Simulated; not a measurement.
# What r²SCAN and CCSD(T) cost for C2H9BrGeSi

C2H9BrGeSi (SMILES [CH3][GeH2][CH2][SiH2]Br) has 14 atoms, and is taken here as neutral and with spin multiplicity 1. A run at the CCSD(T)/def2-SVP level (155 basis functions) took 46 s, on 4 threads of an Arm Neoverse V1. Every run below took under a minute.

Neighbour distances include: Si–Br 2.26 Å, Ge–C 1.97 to 1.99 Å, Si–C 1.87 Å, Ge–H 1.55 to 1.56 Å. Single points, computed with an electronic-structure code. Each run used 4 threads of an Arm Neoverse V1.

| Method | Basis | Energy (hartree) | Correlation energy (hartree) | Wall time | Notes |
| --- | --- | --- | --- | --- | --- |
| MP2 | def2-TZVPP (326 functions) | −5018.81718 | −1.02212 | 11 s | 25 frozen orbitals |
| CCSD(T) | def2-SVP (155 functions) | −5017.95793 | −0.93409 | 46 s | 25 frozen orbitals |

No cost ratio is given, since the runs differ in settings.

Another geometry was used too. Neighbour distances include: Si–Br 2.22 Å, Ge–C 1.97 to 1.99 Å, Si–C 1.89 Å, Ge–H 1.50 to 1.51 Å. Single point, run with an electronic-structure code. Settings: def2-SVP (155 functions); no search from other starts. r²SCAN-D4 took 2.6 s on 4 threads of an Arm Neoverse V1. Result: energy −5021.52115 hartree.

The CCSD(T)/def2-SVP run was launched with `dft run input.yaml --threads 4 --pin off --max-ram 7830MiB --events-out events.jsonl --progress --plain --runs-dir runs`.

Each time is the wall time of a single run on a host shared with other jobs, which makes it rough. The program was a development build of December 2026, and later builds may differ in speed. Unless noted, its times include a search for a lower state from other starts. The results hold for the settings shown, and need not be converged.
